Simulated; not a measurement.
# How long does HSE06 take for Ag2InAlSe4?

The system is a crystal of composition Ag2InAlSe4. A run at the HSE06 level (8 atoms, 4×4×4 k mesh) took 6.2 min, on 4 threads of an Arm Neoverse V1. Every run below took under ten minutes.

Cell: 8 atoms, space group I-4, edges of 7.143 Å, angles of 129.7°, 129.7° and 73.9°, 26.31 Å³ per atom. Single points with forces, stress and bands on a path, computed with an electronic-structure code. Settings: no spin polarisation. Each one ran with 4 threads of an Arm Neoverse V1.
- PBE (plane waves to 420 eV with PAW; 6×6×6 mesh): 30 s; gap 0.59 eV, pressure 1.6 GPa, largest force 0.174 eV/Å
- r²SCAN (plane waves to 500 eV with PAW; 6×6×6 mesh): 34 s; gap 1.04 eV, pressure 0.0 GPa, largest force 0.003 eV/Å
- HSE06 (plane waves to 420 eV with PAW; 4×4×4 mesh): 6.2 min; gap 1.58 eV, pressure 0.3 GPa, largest force 0.090 eV/Å
- PBE0 (plane waves to 420 eV with PAW; 4×4×4 mesh): 6.2 min; gap 2.20 eV, pressure 0.2 GPa, largest force 0.105 eV/Å

No ratio to PBE is drawn for r²SCAN, HSE06 or PBE0, since the runs differ in settings.

Starting cell: 8 atoms, space group I-4, edges of 7.232 Å, angles of 130°, 130° and 73.4°, 27.07 Å³ per atom. Relaxation of cell and atoms, run with an electronic-structure code. Settings: plane waves to 500 eV with PAW; a 6×6×6 k mesh; no spin polarisation. r²SCAN took 1.8 min on 4 threads of an Arm Neoverse V1. Result: relaxed volume 26.31 Å³/atom, gap 1.04 eV.

The HSE06 run was launched with `dft run input.yaml --threads 4 --pin off --max-ram 5529MiB --backend cpu --events-out ev --progress --plain --runs-dir out`.

Each time is the wall time of a single run on a shared host, where other jobs can slow it. The program was a development build of December 2026, and later builds may differ in speed. Gaps are read on the k mesh, which can miss the band edges. The results hold for the settings shown, and need not be converged.
